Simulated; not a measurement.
# Timings for CHFOSn: r²SCAN, CCSD(T) and more

CHFOSn (SMILES O=[C](F)[SnH]) has 5 atoms, and is taken here as neutral and with spin multiplicity 1. A run at the CCSD(T)/def2-TZVPP level (157 basis functions) finished in 69 s, on 1 thread of an Intel Xeon Platinum 8375C (Ice Lake). Every run below took under five minutes.

Neighbour distances: Sn–C 2.22 Å, C–F 1.35 Å, C–O 1.21 Å, Sn–H 1.82 Å. Single points, run with an electronic-structure code. Each run used 1 thread of an Intel Xeon Platinum 8375C (Ice Lake).
- r²SCAN-D4 (def2-SVP, 73 functions; no search from other starts; core potential): 1.4 s; energy −427.85280 hartree, HOMO–LUMO gap 2.99 eV
- HF (STO-3G, 43 functions): 0.57 s; energy −6173.08020 hartree

No cost ratio is given, since the runs differ in settings.

Another geometry was used too. Neighbour distances: Sn–C 2.27 Å, C–F 1.38 Å, C–O 1.19 Å, Sn–H 1.79 Å. Single point, run with an electronic-structure code. Settings: def2-TZVPP (157 functions); core potential. CCSD(T) (7 frozen orbitals) took 69 s on 1 thread of an Intel Xeon Platinum 8375C (Ice Lake). Result: energy −427.13755 hartree, correlation energy −0.96896 hartree.

The CCSD(T)/def2-TZVPP run was launched with `dft run input.yaml --threads 1 --pin off --max-ram 2610MiB --events-out events.jsonl --progress --plain --runs-dir runs`.

Times are wall-clock times, each measured once on a host shared with other jobs, which makes it rough. The times of the program are those of a development build of December 2026. Unless noted, its times include a search for a lower state from other starts. The results hold for the settings shown, and need not be converged.
